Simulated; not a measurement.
# C2H8BFSi at 11 levels of theory: results, times and hardware

C2H8BFSi (SMILES CB(C)[SiH2]F) has 13 atoms, and is taken here as neutral and with spin multiplicity 1. A run at the CCSD(T)/def2-TZVPP level (278 basis functions) finished in 2.0 min, on 4 threads of an Intel Xeon Platinum 8488C (Sapphire Rapids). Every run below took under five minutes.

Neighbour distances include: Si–F 1.61 Å, B–Si 2.02 Å, B–C 1.56 Å, Si–H 1.49 Å. Single points, run with an electronic-structure code. Each run used 4 threads of an Intel Xeon Platinum 8488C (Sapphire Rapids).

| Method | Basis | Energy (hartree) | Correlation energy (hartree) | HOMO–LUMO gap (eV) | Dipole (D) | Wall time | Notes |
| --- | --- | --- | --- | --- | --- | --- | --- |
| BLYP-D4 | def2-TZVPP (278 functions) | −495.30087 | – | 4.06 | – | 1.8 s |  |
| revPBE-D4 | def2-TZVPP (278 functions) | −495.25613 | – | 4.01 | – | 1.8 s |  |
| B97M-V | def2-TZVPP (278 functions) | −495.26887 | – | 4.55 | – | 6.0 s |  |
| r²SCAN-D4 | def2-TZVPP (278 functions) | −495.22628 | – | 4.52 | 2.17 | 3.2 s | also forces |
| HSE06-D4 | def2-TZVPP (278 functions) | −494.99326 | – | 5.38 | – | 2.6 s |  |
| PBE0-D4 | def2-TZVPP (278 functions) | −495.01190 | – | 6.17 | – | 2.5 s |  |
| ωB97X-V | def2-TZVPP (278 functions) | −495.25537 | – | 10.72 | – | 6.0 s |  |
| B2PLYP | def2-TZVPP (278 functions) | −495.08113 | – | – | – | 5.5 s | 9 frozen orbitals |
| MP2 | def2-QZVPP (538 functions) | −494.51291 | −0.88779 | – | – | 19 s | 9 frozen orbitals |
| RPA@PBE | def2-TZVPP (278 functions) | −494.95099 | −1.40257 | – | – | 4.2 s | 9 frozen orbitals |
| CCSD(T) | def2-TZVPP (278 functions) | −494.51588 | −0.90973 | – | – | 2.0 min | 9 frozen orbitals |

At the same numerical settings on the same kind of machine, B2PLYP/def2-TZVPP took about 3.1 times as long as BLYP-D4/def2-TZVPP, RPA@PBE/def2-TZVPP about 2.4 times and CCSD(T)/def2-TZVPP about 67 times. No ratio to BLYP-D4/def2-TZVPP is drawn for r²SCAN-D4/def2-TZVPP or MP2/def2-QZVPP, since the runs differ in settings.

The CCSD(T)/def2-TZVPP run was launched with `dft run in.yaml --threads 4 --pin off --events-out ev --progress --plain --max-ram 10444MiB`.

Times are wall-clock times, each measured once on a shared host, where other jobs can slow it. The times of the program are those of a development build of December 2026. Unless noted, its times include a search for a lower state from other starts. Results belong to these settings; their convergence is not shown here.
